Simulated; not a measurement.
How long does PBE0 take for Be2F3?

Be2F3 has 5 atoms, and is taken here with a charge of +1 and with spin multiplicity 3, which need not be its ground state. A run at the PBE0-D4/def2-TZVP level (131 basis functions) finished in 3.8 s, on 4 threads of an Arm Neoverse V1. Every run below took under ten seconds.

Neighbour distances: Be–F 1.39 to 1.58 Å, Be–Be 2.21 Å. Single points, computed with an electronic-structure code. Settings: def2-TZVP (131 functions); unrestricted; no search from other starts. Hardware for each run: 4 threads of an Arm Neoverse V1.

Method     Energy (hartree)  Wall time  Notes
PBE-D4     −328.51471        1.7 s      started from an earlier run
r²SCAN-D4  −328.71630        6.5 s      started from an earlier run
PBE0-D4    −328.50145        3.8 s

No ratio to PBE-D4 is drawn for r²SCAN-D4 or PBE0-D4, because of different settings or a start from an earlier run.

The PBE0-D4 run was launched with:
    dft run in.yaml --threads 4 --pin off --events-out ev --progress --plain --max-ram 3916MiB

Each time is the wall time of a single run on a host shared with other jobs, which makes it rough. The program was a development build of December 2026, and later builds may differ in speed. Results belong to these settings; their convergence is not shown here.
